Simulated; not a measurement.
# Timings for CH3NSTe: BLYP, CCSD(T) and more

CH3NSTe (SMILES N=C(S)[TeH]) has 7 atoms, and is taken here as neutral and with spin multiplicity 1. A run at the CCSD(T)/def2-TZVPP level (196 basis functions) took 1.9 min, on 2 threads of an Arm Neoverse V2. Every run below took under five minutes.

Neighbour distances include: C–Te 2.12 Å, C–S 1.77 Å, C–N 1.26 Å, Te–H 1.66 Å. Single points, computed with an electronic-structure code. Settings: core potential. Each one ran with 2 threads of an Arm Neoverse V2.

| Method | Basis | Energy (hartree) | Correlation energy (hartree) | HOMO–LUMO gap (eV) | Dipole (D) | Wall time | Notes |
| --- | --- | --- | --- | --- | --- | --- | --- |
| BLYP-D4 | def2-TZVPP (196 functions) | −760.83639 | – | 3.23 | – | 2.2 s |  |
| revPBE-D4 | def2-TZVPP (196 functions) | −760.87288 | – | 3.31 | – | 2.2 s |  |
| B97M-V | def2-TZVPP (196 functions) | −760.78108 | – | 3.68 | – | 11 s |  |
| r²SCAN-D4 | def2-TZVPP (196 functions) | −760.92747 | – | 3.68 | 1.80 | 5.5 s | also forces |
| BHLYP-D4 | def2-TZVPP (196 functions) | −760.78568 | – | 6.94 | – | 4.4 s |  |
| HSE06-D4 | def2-TZVPP (196 functions) | −760.65281 | – | 4.38 | – | 3.4 s |  |
| PBE0-D4 | def2-TZVPP (196 functions) | −760.66697 | – | 5.15 | – | 3.3 s |  |
| B2PLYP | def2-TZVPP (196 functions) | −760.51925 | – | – | – | 6.5 s | 11 frozen orbitals |
| MP2 | def2-QZVPP (356 functions) | −759.83219 | −1.20698 | – | – | 18 s | 11 frozen orbitals |
| RPA@PBE | def2-TZVPP (196 functions) | −760.02498 | −1.47176 | – | – | 6.0 s | 11 frozen orbitals |
| CCSD(T) | def2-TZVPP (196 functions) | −759.65575 | −1.04818 | – | – | 1.9 min | 11 frozen orbitals |

At the same numerical settings on the same kind of machine, B2PLYP/def2-TZVPP took about 2.9 times as long as BLYP-D4/def2-TZVPP, RPA@PBE/def2-TZVPP about 2.7 times and CCSD(T)/def2-TZVPP about 51 times. No ratio to BLYP-D4/def2-TZVPP is drawn for r²SCAN-D4/def2-TZVPP or MP2/def2-QZVPP, since the runs differ in settings.

The CCSD(T)/def2-TZVPP run was launched with `dft run in.yaml --threads 2 --pin off --events-out ev --progress --plain --max-ram 4352MiB`.

Times are wall-clock times, each measured once on a host shared with other jobs, which makes it rough. The program was a development build of December 2026, and later builds may differ in speed. Unless noted, its times include a search for a lower state from other starts. The results hold for the settings shown, and need not be converged.
